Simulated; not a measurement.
Si10SbO24 at 2 levels of theory: results, times and hardware

The system is a supercell of composition Si10SbO24 with a charge of +1 per cell. A run at the HSE06 level (35 atoms, 1×1×1 shifted k mesh) finished in 8.2 s, on one NVIDIA H100 GPU and 4 threads of an AMD EPYC 7R13 (Zen 3). Every run below took under a minute.

Cell: 35 atoms, edges of 9.902, 9.902 and 5.443 Å, angles of 90°, 90° and 120°, 13.20 Å³ per atom. Single points with forces, populations and analysis of states, run with an electronic-structure code. Settings: a 1×1×1 shifted k mesh; no spin polarisation; symmetry off.

Method  Basis        Gap (eV)  Largest force (eV/Å)  Wall time  Hardware
r²SCAN  PAW, 500 eV  1.20      0.545                 14 s       4 threads, AMD EPYC 7R13 (Zen 3)
HSE06   PAW, 420 eV  2.43      0.677                 8.2 s      1 × NVIDIA H100 + 4 threads, AMD EPYC 7R13 (Zen 3)

No ratio is drawn from the two times, since the runs differ in hardware and settings. At one k point in this cell, the results of HSE06 may be off. The forces show that the atoms are well away from equilibrium.

The HSE06 run was launched with:
    dft run in.yaml --threads 4 --pin off --max-ram 42750MiB --runs-dir r --events-out ev --progress --plain --backend cuda --devices 0, --max-vram 37GiB

Each time is the wall time of a single run on a host shared with other jobs, which makes it rough. Other jobs may have used the GPU too. The times of the program are those of a development build of December 2026. Gaps lie between the cell's highest filled and lowest empty level on the k mesh. The 1×1×1 mesh is coarse, and a denser one would cost more. The results hold for the settings shown, and need not be converged.
